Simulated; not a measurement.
# Timings for C6H7N2S: r²SCAN, CCSD(T) and more

C6H7N2S (SMILES C=C1CC[n+]2nscc21) has 16 atoms, and is taken here with a charge of +1 and with spin multiplicity 1. A run at the CCSD(T)/def2-SVP level (165 basis functions) took 77 s, on 4 threads of an Arm Neoverse V1. Every run below took under five minutes.

Neighbour distances include: N–S 1.66 Å, C–S 1.72 Å, N–N 1.30 Å, C–N 1.38 to 1.48 Å. Single points, run with an electronic-structure code. Each run used 4 threads of an Arm Neoverse V1.

| Method | Basis | Energy (hartree) | Correlation energy (hartree) | Wall time | Notes |
| --- | --- | --- | --- | --- | --- |
| MP2 | def2-TZVPP (388 functions) | −739.07880 | −1.53479 | 19 s | 13 frozen orbitals |
| CCSD(T) | def2-SVP (165 functions) | −738.38363 | −1.36614 | 77 s | 13 frozen orbitals |

No cost ratio is given, since the runs differ in settings.

Another geometry was used too. Neighbour distances include: N–S 1.60 Å, C–S 1.71 Å, N–N 1.28 Å, C–N 1.36 to 1.44 Å. Single point, run with an electronic-structure code. Settings: def2-SVP (165 functions); no search from other starts. r²SCAN-D4 took 2.8 s on 4 threads of an Arm Neoverse V1. Result: energy −739.64616 hartree.

The CCSD(T)/def2-SVP run was launched with `dft run input.yaml --threads 4 --pin off --max-ram 7830MiB --events-out events.jsonl --progress --plain --runs-dir runs`.

Each time is the wall time of a single run on a shared host, where other jobs can slow it. The program was a development build of December 2026, and later builds may differ in speed. Unless noted, its times include a search for a lower state from other starts. Results belong to these settings; their convergence is not shown here.
